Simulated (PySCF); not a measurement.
# C7H13Al at 2 levels of theory: results, times and hardware

C7H13Al (SMILES C=[CH][AlH][CH]1CCCC1) has 21 atoms, and is taken here as neutral and with spin multiplicity 1. An NMR calculation at the PBE0/pcSseg-1 level (208 basis functions) needed 17 s in PySCF, on 1 thread of an AMD EPYC 9R45 (Zen 5). Every run below took under a minute.

Neighbour distances: Al–C 1.95 to 1.97 Å, C–C 1.34 to 1.54 Å, Al–H 1.60 Å, C–H 1.10 to 1.11 Å. TDDFT calculation with polarisability, computed with PySCF 2.14.0 (with in-house routines). Settings: def2-SVPD (268 functions); density fitting; continuum solvent, acetone. CAM-B3LYP (6 singlets) took 31 s on 1 thread of an AMD EPYC 9R45 (Zen 5). Result: lowest singlet excitation 4.88 eV, HOMO–LUMO gap 8.29 eV.

The geometry is the same as above. NMR calculation, run with PySCF 2.14.0 (with in-house routines). Settings: pcSseg-1 (208 functions); density fitting; continuum solvent, water. PBE0 took 17 s on 1 thread of an AMD EPYC 9R45 (Zen 5). Result: mean C shielding 120.0 ppm, mean H shielding 28.35 ppm, HOMO–LUMO gap 5.97 eV.

Times are wall-clock times, each measured once on a shared host, where other jobs can slow it. Results belong to these settings; their convergence is not shown here.
